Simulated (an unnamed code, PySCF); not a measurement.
# How long does B97-2 take for C4H5N?

C4H5N (SMILES CC#CC=N) has 10 atoms, and is taken here as neutral and with spin multiplicity 1. An NMR calculation at the B97-2/def2-TZVP level (185 basis functions) finished in 12 s in PySCF, on 1 thread of an Arm Neoverse V1.

Neighbour distances: C–N 1.26 Å, C–C 1.20 to 1.44 Å, N–H 1.02 Å, C–H 1.09 to 1.10 Å. Single points, run with the unnamed code. Hardware for each run: 4 threads of an Intel Xeon Platinum 8259CL (Cascade Lake).

| Method | Basis | Energy (hartree) | Notes |
| --- | --- | --- | --- |
| r²SCAN-D4 | def2-SVP (95 functions) | −209.81112 | no search from other starts |
| HF | STO-3G (30 functions) | −206.13762 |  |

Another geometry was used too. Neighbour distances: C–N 1.26 Å, C–C 1.21 to 1.44 Å, N–H 1.02 Å, C–H 1.09 Å. NMR calculation with field gradients, run with PySCF 2.14.0 (with in-house routines). Settings: def2-TZVP (185 functions); density fitting. B97-2 took 12 s on 1 thread of an Arm Neoverse V1. Result: mean C shielding 105.1 ppm, mean H shielding 26.96 ppm, HOMO–LUMO gap 6.16 eV.

The r²SCAN-D4/def2-SVP run was launched with `dft run input.yaml --threads 4 --pin off --max-ram 8700MiB --events-out events.jsonl --progress --plain --runs-dir runs`.

Times are wall-clock times, each measured once on a host shared with other jobs, which makes it rough. The unnamed code was a development build of December 2026. The results hold for the settings shown, and need not be converged.
